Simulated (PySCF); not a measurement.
# The cost of calculations on C4H2Ra

C4H2Ra has 7 atoms, and is taken here as neutral and with spin multiplicity 1. A run at the PBE0 level (106 basis functions) took 4.1 s in PySCF, on 2 threads of an Arm Neoverse V1, building on an earlier run. Every run below took under ten seconds.

Neighbour distances: Ra–C 2.71 Å, C–C 1.24 Å, C–H 1.08 Å. Single points with forces, computed with PySCF 2.14.0. Settings: Ra CRENBL with ECP78, C def2-SVP, H def2-SVP (106 functions); density fitting; started from an earlier run. Each one ran with 2 threads of an Arm Neoverse V1.

| Method | Energy (hartree) | HOMO–LUMO gap (eV) | Dipole (D) | Wall time |
| --- | --- | --- | --- | --- |
| BLYP | −177.36466 | 2.74 | 7.22 | 4.4 s |
| BP86 | −177.50225 | 3.19 | 7.28 | 4.3 s |
| r²SCAN | −177.36757 | 3.75 | 7.62 | 6.4 s |
| PBE0 | −177.26268 | 4.62 | 7.65 | 4.1 s |

No ratio to BLYP is drawn for r²SCAN or PBE0, because of a start from an earlier run.

The PBE0 run was launched with `OMP_NUM_THREADS=2 python run.py`.

Each time is the wall time of a single run on a shared host, where other jobs can slow it. The results hold for the settings shown, and need not be converged.
